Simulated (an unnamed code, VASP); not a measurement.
# HgCd3Se4: results and run times by method

The system is a crystal of composition HgCd3Se4. A relaxation of cell and atoms at the r²SCAN+rVV10 level (8 atoms, 6×6×2 k mesh) needed 49 min in VASP, with 1 MPI rank on an Intel Xeon.

Starting cell: 8 atoms, space group P4/mmm, edges of 3.982, 3.982 and 11.329 Å, angles of 90°, 22.46 Å³ per atom. Relaxation of cell and atoms, run with VASP 6.6.1. Settings: plane waves to 550 eV with PAW (Cd, Hg, Se); a 6×6×2 k mesh; no spin polarisation. r²SCAN+rVV10 took 49 min with 1 MPI rank on an Intel Xeon. Result: relaxed volume 22.99 Å³/atom, no gap.

The time of r²SCAN+rVV10 includes a first relaxation with PBE, which took 14 min.

Starting cell: 8 atoms, space group P4/mmm, edges of 4.296, 4.296 and 12.090 Å, angles of 90°, 27.89 Å³ per atom. Relaxation of cell and atoms, computed with the unnamed code. Further output: fields on a grid. Settings: plane waves to 420 eV with PAW; a 6×6×2 k mesh; no spin polarisation; PBEsol. Result: relaxed volume 22.46 Å³/atom, no gap.

Each step of the r²SCAN+rVV10 run was launched with `mpirun -np 1 vasp_std > vasp.out`.

Each time is the wall time of a single run on a host shared with other jobs, which makes it rough. The results hold for the settings shown, and need not be converged.
